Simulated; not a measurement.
# How long does HSE06 take for YZn14O16?

The system is a supercell of composition YZn14O16 with a charge of +1 per cell. A run at the HSE06 level (31 atoms, 1×1×1 shifted k mesh) finished in 88 s, on 8 threads of an Intel Xeon Platinum 8488C (Sapphire Rapids), building on an earlier run.

Cell: 31 atoms, edges of 6.560, 6.560 and 10.588 Å, angles of 90°, 90° and 120°, 12.73 Å³ per atom. Single points with forces, run with an electronic-structure code. Settings: a 1×1×1 shifted k mesh; spin-polarised; total moment held. Hardware for each run: 8 threads of an Intel Xeon Platinum 8488C (Sapphire Rapids).
- LDA (plane waves to 420 eV with PAW (an earlier set)): 7.9 s; gap 0.17 eV, largest force 0.439 eV/Å, net moment 2.00 μB
- PBE (plane waves to 550 eV with PAW (an earlier set)): 9.3 s; gap 0.19 eV, largest force 0.022 eV/Å, net moment 2.00 μB
- r²SCAN (plane waves to 500 eV with PAW (an earlier set)): 12 s; gap 0.32 eV, largest force 0.251 eV/Å, net moment 2.00 μB
- HSE06 (plane waves to 420 eV with PAW (an earlier set); started from an earlier run; also populations, field gradients and analysis of states): 88 s; gap 1.06 eV, largest force 0.961 eV/Å, net moment 2.00 μB

No ratio to PBE is drawn for r²SCAN or HSE06, since the runs differ in settings. The gap is 0.89 eV wider with HSE06 than with LDA. At one k point in this cell, the results of HSE06 may be off.

The HSE06 run was launched with `dft run input.yaml --threads 8 --pin off --max-ram 19783MiB --backend cpu --events-out ev --progress --plain --runs-dir out`.

Times are wall-clock times, each measured once on a host shared with other jobs, which makes it rough. The times of the program are those of a development build of December 2026. With spin, its times can include a search for a lower state. Gaps lie between the cell's highest filled and lowest empty level on the k mesh. The 1×1×1 mesh is coarse, and a denser one would cost more. Results belong to these settings; their convergence is not shown here.
